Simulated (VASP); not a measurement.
# How long does r²SCAN take for I?

The system is a crystal of composition I. A run at the r²SCAN level (3 atoms, 6×6×6 k mesh) needed 51 min in VASP, with 1 MPI rank on an Intel Xeon Platinum 8259CL (Cascade Lake).

Cell: 3 atoms, space group R-3m, edges of 10.460 Å, angles of 23.2°, 52.06 Å³ per atom. Single points with forces and stress, run with VASP 6.6.1. Settings: plane waves to 520 eV with PAW (I); a 6×6×6 k mesh; no spin polarisation.
- PBE: 9.4 min with 1 MPI rank on an Intel Xeon Platinum 8259CL (Cascade Lake); no gap, pressure −2.8 GPa, largest force 0.026 eV/Å
- PBEsol: 5.8 min with 1 MPI rank on an Intel Xeon Platinum 8375C (Ice Lake); no gap, pressure −4.0 GPa, largest force 0.026 eV/Å
- r²SCAN: 51 min with 1 MPI rank on an Intel Xeon Platinum 8259CL (Cascade Lake); no gap, pressure −3.3 GPa, largest force 0.028 eV/Å

No ratio to PBE is drawn for r²SCAN, because of possibly different loads on the hosts. The time of r²SCAN includes a first step with PBE, which took 6.3 min.

Starting cell: 1 atom, space group R-3m, edges of 3.686 Å, angles of 70.5°, 43.11 Å³ per atom. Relaxation of cell and atoms, run with VASP 6.6.1. Settings: plane waves to 550 eV with PAW (I); a 12×12×12 k mesh; no spin polarisation. r²SCAN took 23 min with 1 MPI rank on an AMD EPYC (Zen 5). Result: relaxed volume 41.04 Å³/atom, no gap.

The time of r²SCAN includes a first relaxation with PBE, which took 3.1 min.

Each step of the r²SCAN (single point) run was launched with `mpirun -np 1 vasp_std > vasp.out`.

Times are wall-clock times, each measured once on a host shared with other jobs, which makes it rough. The results hold for the settings shown, and need not be converged.
